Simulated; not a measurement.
# Timings for Ta7BO20: PBEsol, HSE06 and more

The system is a supercell of composition Ta7BO20. A run at the HSE06 level (28 atoms, 1×1×1 shifted k mesh) took 25 s, on 8 threads of an Intel Xeon Platinum 8259CL (Cascade Lake), building on an earlier run. Every run below took under a minute.

Cell: 28 atoms, edges of 12.505, 6.727 and 13.272 Å, angles of 68.6°, 30.1° and 81.3°, 17.42 Å³ per atom. Single points with forces, run with an electronic-structure code. Settings: a 1×1×1 shifted k mesh; no spin polarisation. Each one ran with 8 threads of an Intel Xeon Platinum 8259CL (Cascade Lake).

| Method | Basis | Gap (eV) | Largest force (eV/Å) | Wall time | Notes |
| --- | --- | --- | --- | --- | --- |
| PBEsol | PAW (an earlier set), 550 eV | 2.89 | 0.023 | 4.6 s |  |
| r²SCAN | PAW (an earlier set), 500 eV | 3.41 | 0.251 | 6.8 s |  |
| HSE06 | PAW (an earlier set), 420 eV | 4.63 | 0.415 | 25 s | started from an earlier run; also populations and analysis of states |

No ratio to PBEsol is drawn for r²SCAN or HSE06, since the runs differ in settings.

The HSE06 run was launched with `dft run input.yaml --threads 8 --pin off --max-ram 18841MiB --backend cpu --events-out ev --progress --plain --runs-dir out`.

Each time is the wall time of a single run on a host shared with other jobs, which makes it rough. The program was a development build of December 2026, and later builds may differ in speed. Gaps lie between the cell's highest filled and lowest empty level on the k mesh. The 1×1×1 mesh is coarse, and a denser one would cost more. Results belong to these settings; their convergence is not shown here.
